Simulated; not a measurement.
# What PBE and r²SCAN cost for Ca3InN3

The system is a crystal of composition Ca3InN3. A run at the r²SCAN level (14 atoms, 5×5×6 k mesh) needed 34 s, on 1 thread of an Intel Xeon 6975P-C (Granite Rapids). Every run below took under a minute.

Cell: 14 atoms, space group P6_3/m, edges of 7.478, 7.478 and 5.088 Å, angles of 90°, 90° and 120°, 17.60 Å³ per atom. Single points with forces, stress, populations, fields on a grid and field gradients, computed with an electronic-structure code. Settings: a 5×5×6 k mesh; no spin polarisation. Each run used 1 thread of an Intel Xeon 6975P-C (Granite Rapids).
- PBE (plane waves to 420 eV with PAW): 17 s; gap 0.53 eV, pressure −0.4 GPa, largest force 0.036 eV/Å
- r²SCAN (plane waves to 500 eV with PAW): 34 s; gap 0.83 eV, pressure −2.1 GPa, largest force 0.244 eV/Å

No cost ratio is given, since the runs differ in settings.

The r²SCAN run was launched with `dft run input.yaml --threads 1 --pin off --max-ram 2560MiB --backend cpu --events-out ev --progress --plain --runs-dir out`.

Times are wall-clock times, each measured once on a shared host, where other jobs can slow it. The program was a development build of December 2026, and later builds may differ in speed. Gaps are read on the k mesh, which can miss the band edges. Results belong to these settings; their convergence is not shown here.
